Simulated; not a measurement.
# Timings for Cd28Te26: PBE, HSE06 and more

The system is a supercell of composition Cd28Te26. A run at the HSE06 level (54 atoms, 1×1×1 shifted k mesh) took 3.6 min, on one NVIDIA H100 GPU and 2 threads of an AMD EPYC 7R13 (Zen 3), building on an earlier run. Every run below took under five minutes.

Cell: 54 atoms, edges of 13.908 Å, angles of 60°, 35.23 Å³ per atom. Single points with forces, computed with an electronic-structure code. Settings: spin-polarised; total moment held. Hardware for each run: one NVIDIA H100 GPU and 2 threads of an AMD EPYC 7R13 (Zen 3).

| Method | Basis | k mesh | Gap (eV) | Largest force (eV/Å) | Net moment (μB) | Wall time | Notes |
| --- | --- | --- | --- | --- | --- | --- | --- |
| PBE | PAW (an earlier set), 420 eV | 1×1×1 shifted | none | 0.007 | 2.00 | 11 s | started from an earlier run |
| r²SCAN | PAW (an earlier set), 500 eV | 2×2×2 shifted | 0.14 | 0.107 | 2.00 | 38 s |  |
| HSE06 | PAW (an earlier set), 420 eV | 1×1×1 shifted | – | 0.123 | – | 3.6 min | started from an earlier run; also populations, field gradients and analysis of states |

No ratio to PBE is drawn for r²SCAN or HSE06, since the runs differ in settings. At one k point in this cell, the results of HSE06 may be off.

Each time is the wall time of a single run on a host shared with other jobs, which makes it rough. Other jobs may have used the GPU too. The program was a development build of December 2026, and later builds may differ in speed. With spin, its times can include a search for a lower state. Gaps lie between the cell's highest filled and lowest empty level on the k mesh. The 1×1×1 mesh is coarse, and a denser one would cost more. The results hold for the settings shown, and need not be converged.
